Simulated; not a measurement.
How long does CCSD(T) take for H3Cl?

H3Cl (SMILES Cl.[H][H]) has 4 atoms, and is taken here as neutral and with spin multiplicity 1. A run at the CCSD(T)/def2-QZVPPD level (178 basis functions) took 5.5 s, on 2 threads of an Intel Xeon 6975P-C (Granite Rapids). Every run below took under ten seconds.

Neighbour distances: Cl–H 1.28 Å, H–H 0.75 Å. No bond of normal length joins HCl and H2, which come within 3.08 Å. Single points, computed with an electronic-structure code. Each one ran with 2 threads of an Intel Xeon 6975P-C (Granite Rapids).

Method     Basis                        Energy (hartree)  Correlation energy (hartree)  HOMO–LUMO gap (eV)  Wall time  Notes
BLYP-D4    def2-TZVPPD (102 functions)  −461.98650        –                             –                   0.30 s
PBE-D4     def2-TZVPPD (102 functions)  −461.79633        –                             –                   0.25 s
B97M-V     def2-TZVPPD (102 functions)  −461.87231        –                             –                   0.90 s
r²SCAN-D4  def2-TZVPPD (102 functions)  −461.95857        –                             –                   0.45 s
B3LYP-D4   def2-TZVPPD (102 functions)  −462.01861        –                             –                   0.35 s
PBE0-D4    def2-TZVPPD (102 functions)  −461.83610        –                             9.40                0.30 s
ωB97M-V    def2-TZVPPD (102 functions)  −461.95350        –                             –                   0.80 s
B2PLYP     def2-TZVPPD (102 functions)  −461.85932        –                             –                   0.45 s     5 frozen orbitals
CCSD(T)    def2-TZVPPD (102 functions)  −461.50673        −0.27411                      –                   0.75 s     5 frozen orbitals
CCSD(T)    def2-QZVPPD (178 functions)  −461.53940        −0.29388                      –                   5.5 s      5 frozen orbitals

No ratio to PBE-D4/def2-TZVPPD is drawn for the higher levels, because of different settings or a very short run.

The CCSD(T)/def2-QZVPPD run was launched with:
    dft run in.yaml --threads 2 --pin off --events-out ev --progress --plain --max-ram 5222MiB

Each time is the wall time of a single run on a shared host, where other jobs can slow it. The program was a development build of December 2026, and later builds may differ in speed. Unless noted, its times include a search for a lower state from other starts. The results hold for the settings shown, and need not be converged.
